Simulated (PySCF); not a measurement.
# What PBE and B3LYP cost for GeSiNH7S

GeSiNH7S (SMILES [NH2][GeH2][S][SiH3]) has 11 atoms, and is taken here as neutral and with spin multiplicity 1. An NMR calculation at the B3LYP/pcSseg-2 level (283 basis functions) finished in 25 s in PySCF, on 1 thread of an AMD EPYC 9R45 (Zen 5). Every run below took under five minutes.

Neighbour distances include: Ge–S 2.23 Å, Ge–N 1.83 Å, Si–S 2.16 Å, Ge–H 1.54 Å. NMR calculations, run with PySCF 2.14.0 (with in-house routines). Settings: pcSseg-2 (283 functions); density fitting.
- BP86: 33 s on 1 thread of an AMD EPYC 9R45 (Zen 5); mean H shielding 27.37 ppm, HOMO–LUMO gap 5.17 eV
- PBE: 33 s on 1 thread of an AMD EPYC 9R45 (Zen 5); mean H shielding 27.32 ppm, HOMO–LUMO gap 5.11 eV
- B3LYP: 25 s on 1 thread of an AMD EPYC 9R45 (Zen 5); mean H shielding 27.70 ppm, HOMO–LUMO gap 6.60 eV
- PBE0: 73 s on 1 thread of an Arm Neoverse V1; mean H shielding 27.56 ppm, HOMO–LUMO gap 7.09 eV

On like hardware and at like settings, B3LYP took about 0.75 times as long as PBE. A ratio under one can come from fewer iterations or a quieter host. No ratio to PBE is drawn for PBE0, since the runs differ in hardware.

Times are wall-clock times, each measured once on a shared host, where other jobs can slow it. The results hold for the settings shown, and need not be converged.
